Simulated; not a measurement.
# How long does r²SCAN take for Sc2GaN3?

The system is a crystal of composition Sc2GaN3. A run at the r²SCAN level (12 atoms, 6×6×6 k mesh) needed 1.8 min, on 1 thread of an Arm Neoverse V1. Every run below took under five minutes.

Cell: 12 atoms, space group Cmc2_1, edges of 6.235, 6.235 and 4.587 Å, angles of 90°, 90° and 59.9°, 12.86 Å³ per atom. Single points, run with an electronic-structure code. Settings: a 6×6×6 k mesh; no spin polarisation. Hardware for each run: 1 thread of an Arm Neoverse V1.
- PBE (plane waves to 420 eV with PAW; started from an earlier run; also analysis of states): 83 s; gap 1.08 eV
- r²SCAN (plane waves to 500 eV with PAW; also forces and stress): 1.8 min; gap 1.45 eV, pressure −3.1 GPa, largest force 0.189 eV/Å

No cost ratio is given, since the runs differ in settings.

The r²SCAN run was launched with `dft run input.yaml --threads 1 --pin off --max-ram 2560MiB --backend cpu --events-out ev --progress --plain --runs-dir out`.

Times are wall-clock times, each measured once on a host shared with other jobs, which makes it rough. The times of the program are those of a development build of December 2026. Gaps are read on the k mesh, which can miss the band edges. Results belong to these settings; their convergence is not shown here.
